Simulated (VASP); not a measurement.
# What PBE and r²SCAN cost for Ca5O5

The system is a slab of composition Ca5O5. A relaxation of the atoms at the r²SCAN level (10 atoms, 8×6×1 k mesh) finished in 35 min in VASP, with 4 MPI ranks on an Intel Xeon 6975P-C (Granite Rapids).

Starting cell: 10 atoms, edges of 3.400, 4.808 and 20.799 Å, angles of 90°. Relaxation of the atoms, computed with VASP 6.6.1. Settings: plane waves to 520 eV with PAW (Ca_sv, O); an 8×6×1 k mesh; no spin polarisation. r²SCAN took 35 min with 4 MPI ranks on an Intel Xeon 6975P-C (Granite Rapids). Result: gap 2.44 eV.

Another structure of this composition, at the start: 10 atoms, edges of 3.421, 4.838 and 20.842 Å, angles of 90°. Relaxation of the atoms, computed with VASP 6.6.1. Settings: plane waves to 520 eV with PAW (Ca_sv, O); an 8×5×1 k mesh; no spin polarisation. PBE took 6.6 min with 4 MPI ranks on an Intel Xeon 6975P-C (Granite Rapids). Result: gap 1.98 eV.

The r²SCAN run was launched with `mpirun -np 4 vasp_std > vasp.out`.

Each time is the wall time of a single run on a host shared with other jobs, which makes it rough. Gaps lie between the cell's highest filled and lowest empty level on the k mesh. Results belong to these settings; their convergence is not shown here.
